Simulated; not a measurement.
# What PBE and r²SCAN cost for Lu4C7

The system is a periodic cell of composition Lu4C7. A relaxation of cell and atoms at the r²SCAN level (22 atoms, 10×4×6 k mesh) took 18 min, on 4 threads of an Arm Neoverse V2.

Starting cell: 22 atoms, space group P2_1/c, edges of 3.605, 13.537 and 6.291 Å, angles of 90°, 105.4° and 90°, 13.45 Å³ per atom. Relaxations of cell and atoms, computed with an electronic-structure code. Settings: a 10×4×6 k mesh; no spin polarisation. Each one ran with 4 threads of an Arm Neoverse V2.
- PBE (plane waves to 420 eV with PAW): 8.0 min; relaxed volume 13.44 Å³/atom, no gap
- r²SCAN (plane waves to 500 eV with PAW): 18 min; relaxed volume 13.29 Å³/atom, no gap

No ratio is drawn from the two times, since the runs differ in settings.

The r²SCAN run was launched with `dft run input.yaml --threads 4 --pin off --max-ram 8192MiB --backend cpu --events-out ev --progress --plain --runs-dir out`.

Each time is the wall time of a single run on a host shared with other jobs, which makes it rough. The program was a development build of December 2026, and later builds may differ in speed. Results belong to these settings; their convergence is not shown here.
